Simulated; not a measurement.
# W2O4 at 3 levels of theory: results, times and hardware

W2O4 has 6 atoms, and is taken here with a charge of −1 and with spin multiplicity 2. A run at the PBE0-D4/def2-TZVPD level (246 basis functions) took 12 s, on 4 threads of an Arm Neoverse V2.

Neighbour distances: W–W 2.55 Å, W–O 1.69 to 2.11 Å. Single points, run with an electronic-structure code. Settings: def2-TZVPD (246 functions); unrestricted; no search from other starts; core potential. Each one ran with 4 threads of an Arm Neoverse V2.
- PBE-D4 (started from an earlier run): 7.0 s; energy −435.28576 hartree
- r²SCAN-D4 (started from an earlier run): 13 s; energy −435.41276 hartree
- PBE0-D4: 12 s; energy −435.11854 hartree

No ratio to PBE-D4 is drawn for r²SCAN-D4 or PBE0-D4, because of different settings or a start from an earlier run. ⟨S²⟩ of the unrestricted determinant reaches 1.39, against 0.75 for a pure spin state.

The PBE0-D4 run was launched with `dft run in.yaml --threads 4 --pin off --events-out ev --progress --plain --max-ram 4787MiB`.

Each time is the wall time of a single run on a shared host, where other jobs can slow it. The program was a development build of December 2026, and later builds may differ in speed. The results hold for the settings shown, and need not be converged.
